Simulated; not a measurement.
# The cost of calculations on TaN2

TaN2 has 3 atoms, and is taken here with a charge of +1 and with spin multiplicity 9, which need not be its ground state. A run at the CCSDT(Q)/def2-SVP level (60 basis functions) took 19 s, on one NVIDIA H100 GPU and 2 threads of an AMD EPYC 7R13 (Zen 3). Every run below took under a minute.

Neighbour distances: Ta–N 1.90 Å, N–N 1.20 Å. Single points, run with an electronic-structure code. Settings: def2-SVP (60 functions); unrestricted; core potential.

| Method | Energy (hartree) | Correlation energy (hartree) | Wall time | Hardware | Notes |
| --- | --- | --- | --- | --- | --- |
| PBE | −165.44512 | – | 17 s | 1 thread, AMD EPYC 7R13 (Zen 3) |  |
| r²SCAN | −165.53119 | – | 48 s | 1 thread, AMD EPYC 7R13 (Zen 3) | also forces |
| HF | −164.53108 | – | 4.8 s | 1 thread, AMD EPYC 7R13 (Zen 3) |  |
| B3LYP | −165.54922 | – | 16 s | 1 thread, AMD EPYC 7R13 (Zen 3) |  |
| PBE0 | −165.41733 | – | 10 s | 1 thread, AMD EPYC 7R13 (Zen 3) | also forces |
| ωB97M-V | −165.41698 | – | 36 s | 1 thread, AMD EPYC 7R13 (Zen 3) | also forces |
| PBE-QIDH | −165.18095 | – | 15 s | 1 thread, AMD EPYC 7R13 (Zen 3) | 6 frozen orbitals |
| RPA@PBE | −164.93873 | −0.46173 | 19 s | 1 thread, AMD EPYC 7R13 (Zen 3) | 6 frozen orbitals |
| CCSD(T) | −164.78351 | −0.26445 | 39 s | 1 thread, AMD EPYC 7R13 (Zen 3) | 6 frozen orbitals; also forces |
| CCSDT(Q) | −164.78677 | −0.26770 | 19 s | 1 × NVIDIA H100 + 2 threads, AMD EPYC 7R13 (Zen 3) | 6 frozen orbitals |

No ratio to PBE is drawn for the higher levels, because of different hardware or settings or searches for a lower state. Some correlated runs don't start from the lowest Hartree–Fock determinant. CCSDT(Q) lies 3.26 millihartree below CCSD(T).

The CCSDT(Q) run was launched with `dft run in.yaml --threads 2 --pin off --events-out ev --progress --plain --max-ram 15360MiB --backend cuda --devices 0, --max-vram 18GiB`.

Times are wall-clock times, each measured once on a shared host, where other jobs can slow it. Other jobs may have used the GPU too. The program was a development build of December 2026, and later builds may differ in speed. Unless noted, its times include a search for a lower state from other starts. Results belong to these settings; their convergence is not shown here.
